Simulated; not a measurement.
# Timings for C3H6AlLi: HF and r²SCAN

C3H6AlLi has 11 atoms, and is taken here as neutral and with spin multiplicity 1. A run at the r²SCAN-D4/def2-SVP level (99 basis functions) took 4.5 s, on 2 threads of an AMD EPYC (Zen 3).

Neighbour distances include: Al–C 1.94 Å, Li–Al 2.76 Å, C–C 1.36 to 1.52 Å, Li–C 1.94 Å. Single points, computed with an electronic-structure code. Each run used 2 threads of an AMD EPYC (Zen 3).

| Method | Basis | Energy (hartree) | Wall time | Notes |
| --- | --- | --- | --- | --- |
| r²SCAN-D4 | def2-SVP (99 functions) | −367.54065 | 4.5 s | no search from other starts |
| HF | STO-3G (35 functions) | −362.00190 | 0.92 s |  |

No cost ratio is given, since the runs differ in settings.

The r²SCAN-D4/def2-SVP run was launched with `dft run input.yaml --threads 2 --pin off --max-ram 4350MiB --events-out events.jsonl --progress --plain --runs-dir runs`.

Times are wall-clock times, each measured once on a host shared with other jobs, which makes it rough. The times of the program are those of a development build of December 2026. Unless noted, its times include a search for a lower state from other starts. Results belong to these settings; their convergence is not shown here.
